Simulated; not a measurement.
# How long does CCSD(T) take for C6H4FNO?

C6H4FNO (SMILES O=Cc1ccnc(F)c1) has 13 atoms, and is taken here as neutral and with spin multiplicity 1. A run at the CCSD(T)/def2-SVP level (146 basis functions) took 2.1 min, on 2 threads of an Intel Xeon at 2.5 GHz (Skylake/Cascade Lake). Every run below took under five minutes.

Neighbour distances include: C–F 1.33 Å, C–O 1.21 Å, C–N 1.31 to 1.34 Å, C–C 1.39 to 1.49 Å. Single points, computed with an electronic-structure code. Each one ran with 2 threads of an Intel Xeon at 2.5 GHz (Skylake/Cascade Lake).
- MP2 (def2-TZVPP, 335 functions; 9 frozen orbitals): 51 s; energy −460.04925 hartree, correlation energy −1.59467 hartree
- CCSD(T) (def2-SVP, 146 functions; 9 frozen orbitals): 2.1 min; energy −459.29302 hartree, correlation energy −1.37023 hartree

No cost ratio is given, since the runs differ in settings.

Another geometry was used too. Neighbour distances include: C–F 1.34 Å, C–O 1.20 Å, C–N 1.31 to 1.32 Å, C–C 1.38 to 1.48 Å. Single point, computed with an electronic-structure code. Settings: def2-SVP (146 functions); no search from other starts. r²SCAN-D4 took 5.7 s on 2 threads of an Intel Xeon at 2.5 GHz (Skylake/Cascade Lake). Result: energy −460.26895 hartree, HOMO–LUMO gap 3.33 eV.

The CCSD(T)/def2-SVP run was launched with `dft run input.yaml --threads 2 --pin off --max-ram 5220MiB --events-out events.jsonl --progress --plain --runs-dir runs`.

Times are wall-clock times, each measured once on a shared host, where other jobs can slow it. The program was a development build of December 2026, and later builds may differ in speed. Unless noted, its times include a search for a lower state from other starts. The results hold for the settings shown, and need not be converged.
